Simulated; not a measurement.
# CH4BrClSi: results and run times by method

CH4BrClSi has 8 atoms, and is taken here as neutral and with spin multiplicity 1. A run at the CCSD(T)/def2-TZVPP level (219 basis functions) took 61 s, on 4 threads of an Intel Xeon Platinum 8488C (Sapphire Rapids). Every run below took under five minutes.

Neighbour distances include: Si–Cl 2.02 Å, Si–C 1.70 Å, Br–H 1.46 Å, Si–H 1.47 Å. No bond of normal length joins CH3ClSi and HBr, which come within 2.07 Å. Single points, run with an electronic-structure code. Hardware for each run: 4 threads of an Intel Xeon Platinum 8488C (Sapphire Rapids).

| Method | Basis | Energy (hartree) | Correlation energy (hartree) | HOMO–LUMO gap (eV) | Wall time | Notes |
| --- | --- | --- | --- | --- | --- | --- |
| BLYP-D4 | def2-TZVPP (219 functions) | −3364.41185 | – | – | 1.4 s |  |
| PBE-D4 | def2-TZVPP (219 functions) | −3363.62414 | – | – | 1.5 s |  |
| B97M-V | def2-TZVPP (219 functions) | −3363.74378 | – | – | 5.5 s |  |
| r²SCAN-D4 | def2-TZVPP (219 functions) | −3364.30298 | – | – | 2.4 s |  |
| HF | STO-3G (45 functions) | −3324.51081 | – | – | 0.15 s |  |
| B3LYP-D4 | def2-TZVPP (219 functions) | −3364.47812 | – | – | 2.7 s |  |
| PBE0-D4 | def2-TZVPP (219 functions) | −3363.78052 | – | 5.38 | 2.5 s |  |
| ωB97M-V | def2-TZVPP (219 functions) | −3364.18141 | – | – | 6.0 s |  |
| PBE-QIDH | def2-TZVPP (219 functions) | −3363.28933 | – | – | 4.3 s | 20 frozen orbitals |
| MP2 | def2-QZVPP (406 functions) | −3362.27569 | −1.12974 | – | 15 s | 20 frozen orbitals |
| RPA@PBE | def2-TZVPP (219 functions) | −3362.27681 | −1.25681 | – | 3.3 s | 20 frozen orbitals |
| CCSD(T) | def2-TZVPP (219 functions) | −3361.92210 | −0.84924 | – | 61 s | 20 frozen orbitals |

At the same numerical settings on the same kind of machine, PBE-QIDH/def2-TZVPP took about 2.8 times as long as PBE-D4/def2-TZVPP, RPA@PBE/def2-TZVPP about 2.2 times and CCSD(T)/def2-TZVPP about 41 times. No ratio to PBE-D4/def2-TZVPP is drawn for MP2/def2-QZVPP, since the runs differ in settings.

The CCSD(T)/def2-TZVPP run was launched with `dft run in.yaml --threads 4 --pin off --events-out ev --progress --plain --max-ram 9574MiB`.

Times are wall-clock times, each measured once on a shared host, where other jobs can slow it. The times of the program are those of a development build of December 2026. Unless noted, its times include a search for a lower state from other starts. Results belong to these settings; their convergence is not shown here.
